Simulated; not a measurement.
How long does CCSD(T) take for As3Se?

As3Se has 4 atoms, and is taken here with a charge of +1 and with spin multiplicity 3, which need not be its ground state. A run at the CCSD(T)/def2-SVP level (128 basis functions) took 63 s, on 4 threads of an Arm Neoverse V1, building on an earlier run. Every run below took under five minutes.

Neighbour distances: As–Se 2.46 to 2.48 Å, As–As 2.47 Å. Single points, run with an electronic-structure code. Settings: unrestricted; no search from other starts; started from an earlier run. Hardware for each run: 4 threads of an Arm Neoverse V1.

Method     Basis                      Energy (hartree)  Correlation energy (hartree)  Wall time  Notes
PBE-D4     def2-TZVP (192 functions)  −9107.62069       –                             4.3 s
r²SCAN-D4  def2-TZVP (192 functions)  −9108.92489       –                             11 s
HF         def2-TZVP (192 functions)  −9102.24676       –                             11 s
BHLYP-D4   def2-TZVP (192 functions)  −9108.90395       –                             11 s
PBE0-D4    def2-TZVP (192 functions)  −9107.87228       –                             10 s
MP2        def2-TZVP (192 functions)  −9103.22900       −0.98224                      13 s       36 frozen orbitals
CCSD(T)    def2-SVP (128 functions)   −9102.00416       −0.90182                      63 s       36 frozen orbitals

No ratio to PBE-D4/def2-TZVP is drawn for the higher levels, because of different settings or a start from an earlier run.

The CCSD(T)/def2-SVP run was launched with:
    dft run in.yaml --threads 4 --pin off --events-out ev --progress --plain --max-ram 4787MiB

Times are wall-clock times, each measured once on a shared host, where other jobs can slow it. The program was a development build of December 2026, and later builds may differ in speed. The results hold for the settings shown, and need not be converged.
